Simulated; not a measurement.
Timings for CH6AlClN: HF and r²SCAN

CH6AlClN has 10 atoms, and is taken here as neutral and with spin multiplicity 2. A run at the r²SCAN-D4/def2-SVP level (94 basis functions) finished in 3.6 s, on 2 threads of an Arm Neoverse V1.

Neighbour distances include: Al–Cl 2.24 Å, C–Cl 1.72 Å, C–N 1.38 Å, Al–H 1.57 to 1.59 Å. Single points, computed with an electronic-structure code. Settings: unrestricted. Hardware for each run: 2 threads of an Arm Neoverse V1.

Method     Basis                    Energy (hartree)  Wall time  Notes
r²SCAN-D4  def2-SVP (94 functions)  −798.59879        3.6 s      no search from other starts
HF         STO-3G (34 functions)    −788.11625        0.18 s

No cost ratio is given, since the runs differ in settings.

The r²SCAN-D4/def2-SVP run was launched with:
    dft run input.yaml --threads 2 --pin off --max-ram 4350MiB --events-out events.jsonl --progress --plain --runs-dir runs

Times are wall-clock times, each measured once on a shared host, where other jobs can slow it. The program was a development build of December 2026, and later builds may differ in speed. Unless noted, its times include a search for a lower state from other starts. The results hold for the settings shown, and need not be converged.
